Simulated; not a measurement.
# The cost of calculations on BSi2H

BSi2H has 4 atoms, and is taken here with a charge of +1 and with spin multiplicity 2. A run at the CCSDT(Q)/cc-pVDZ level (55 basis functions) needed 2.3 min, on 1 thread of an Arm Neoverse V1.

Neighbour distances: Si–Si 2.19 Å, B–Si 1.81 to 2.21 Å, B–H 1.19 Å. Single points, run with an electronic-structure code. Settings: cc-pVDZ (55 functions). Hardware for each run: 1 thread of an Arm Neoverse V1.

| Method | Energy (hartree) | Correlation energy (hartree) | Wall time | Notes |
| --- | --- | --- | --- | --- |
| BLYP | −604.00120 | – | 6.5 s | unrestricted |
| PBE | −603.67434 | – | 7.5 s | unrestricted |
| r²SCAN | −603.93135 | – | 23 s | unrestricted; also forces |
| HF | −602.72077 | – | 6.5 s | unrestricted |
| B3LYP | −604.04136 | – | 3.9 s | unrestricted |
| PBE0 | −603.72436 | – | 5.5 s | unrestricted; also forces |
| r²SCANh | −603.92565 | – | 16 s | unrestricted |
| B2PLYP | −603.72694 | – | 9.0 s | 11 frozen orbitals; unrestricted |
| MP2 | −602.93544 | −0.21639 | 1.4 s | 11 frozen orbitals; unrestricted; no search from other starts |
| RPA@PBE | −603.11872 | −0.42640 | 9.5 s | 11 frozen orbitals; unrestricted |
| SC-NEVPT2(9,9) | −602.95346 | – | 13 s | frozen core; restricted open-shell |
| CCSD(T) | −602.99588 | −0.28601 | 31 s | 11 frozen orbitals; restricted open-shell; also forces |
| CCSDT(Q) | −602.99947 | −0.28043 | 2.3 min | 11 frozen orbitals; unrestricted |

No ratio to PBE is drawn for the higher levels, because of different settings or searches for a lower state. Some correlated runs don't start from the lowest Hartree–Fock determinant. ⟨S²⟩ of the unrestricted determinant reaches 1.44, against 0.75 for a pure spin state. The T1 diagnostic reaches 0.081, so coupled cluster is less dependable here than usual.

The CCSDT(Q) run was launched with `dft run in.yaml --threads 1 --pin off --events-out ev --progress --plain --max-ram 2393MiB`.

Each time is the wall time of a single run on a shared host, where other jobs can slow it. The program was a development build of December 2026, and later builds may differ in speed. Unless noted, its times include a search for a lower state from other starts. Results belong to these settings; their convergence is not shown here.
